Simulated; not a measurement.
# Ga11HO18: results and run times by method

The system is a supercell of composition Ga11HO18 with a charge of −2 per cell. A run at the PBE0 level (30 atoms, 1×1×1 shifted k mesh) needed 54 s, on one NVIDIA H100 GPU and 2 threads of an AMD EPYC 7R13 (Zen 3), building on an earlier run.

Cell: 30 atoms, edges of 9.250, 5.877 and 6.416 Å, angles of 103.3°, 103.9° and 90°, 10.96 Å³ per atom. Single points with forces, computed with an electronic-structure code. Settings: plane waves to 420 eV with PAW (an earlier set); a 1×1×1 shifted k mesh; no spin polarisation; started from an earlier run. Each one ran with one NVIDIA H100 GPU and 2 threads of an AMD EPYC 7R13 (Zen 3).

| Method | Gap (eV) | Largest force (eV/Å) | Wall time | Notes |
| --- | --- | --- | --- | --- |
| PBE | 3.92 | 0.033 | 19 s | also populations and analysis of states |
| PBE0 | 6.54 | 0.582 | 54 s |  |

No ratio is drawn from the two times, since the runs differ in settings. The gap is 2.62 eV wider with PBE0 than with PBE. At one k point in this cell, the results of PBE0 may be off.

Times are wall-clock times, each measured once on a host shared with other jobs, which makes it rough. Other jobs may have used the GPU too. The program was a development build of December 2026, and later builds may differ in speed. Gaps lie between the cell's highest filled and lowest empty level on the k mesh. The 1×1×1 mesh is coarse, and a denser one would cost more. The results hold for the settings shown, and need not be converged.
